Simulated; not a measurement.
# Mo17AlHS36 at 3 levels of theory: results, times and hardware

The system is a supercell of composition Mo17AlHS36. A run at the HSE06 level (55 atoms, 1×1×1 shifted k mesh) needed 15 s, on one NVIDIA H100 GPU and 2 threads of an AMD EPYC 7R13 (Zen 3), building on an earlier run.

Cell: 55 atoms, edges of 9.367, 9.367 and 12.083 Å, angles of 90°, 90° and 120°, 16.69 Å³ per atom. Single points with forces, computed with an electronic-structure code. Settings: a 1×1×1 shifted k mesh; no spin polarisation. Each run used one NVIDIA H100 GPU and 2 threads of an AMD EPYC 7R13 (Zen 3).
- PBE (plane waves to 550 eV with PAW (an earlier set)): 3.7 s; gap 0.22 eV, largest force 0.022 eV/Å
- r²SCAN (plane waves to 500 eV with PAW (an earlier set)): 2.5 s; gap 0.27 eV, largest force 0.371 eV/Å
- HSE06 (plane waves to 420 eV with PAW (an earlier set); started from an earlier run; also populations and analysis of states): 15 s; largest force 0.594 eV/Å

No ratio to PBE is drawn for r²SCAN or HSE06, since the runs differ in settings. At one k point in this cell, the results of HSE06 may be off.

Each time is the wall time of a single run on a shared host, where other jobs can slow it. Other jobs may have used the GPU too. The times of the program are those of a development build of December 2026. Gaps lie between the cell's highest filled and lowest empty level on the k mesh. The 1×1×1 mesh is coarse, and a denser one would cost more. Results belong to these settings; their convergence is not shown here.
